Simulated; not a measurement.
# Timings for CH5AlSiSn: PBE0, CCSD(T) and more

CH5AlSiSn has 9 atoms, and is taken here as neutral and with spin multiplicity 1. A run at the CCSD(T)/def2-SVP level (101 basis functions) finished in 7.8 s, on 2 threads of an Arm Neoverse V1. Every run below took under a minute.

Neighbour distances include: Sn–Si 2.53 Å, Al–Sn 2.83 Å, Al–Si 2.53 Å, Si–C 1.88 Å. Single points, run with an electronic-structure code. Settings: core potential. Hardware for each run: 2 threads of an Arm Neoverse V1.
- PBE0 (def2-TZVPD, 224 functions; also forces): 11 s; energy −787.07759 hartree, HOMO–LUMO gap 3.64 eV, dipole 0.49 D
- MP2 (def2-TZVPP, 235 functions; 15 frozen orbitals): 7.8 s; energy −785.67648 hartree, correlation energy −0.69805 hartree
- CCSD(T) (def2-SVP, 101 functions; 15 frozen orbitals): 7.8 s; energy −785.21813 hartree, correlation energy −0.47799 hartree

No ratio to PBE0/def2-TZVPD is drawn for MP2/def2-TZVPP or CCSD(T)/def2-SVP, since the runs differ in settings.

The CCSD(T)/def2-SVP run was launched with `dft run input.yaml --threads 2 --pin off --max-ram 4350MiB --events-out events.jsonl --progress --plain --runs-dir runs`.

Times are wall-clock times, each measured once on a host shared with other jobs, which makes it rough. The program was a development build of December 2026, and later builds may differ in speed. Unless noted, its times include a search for a lower state from other starts. Results belong to these settings; their convergence is not shown here.
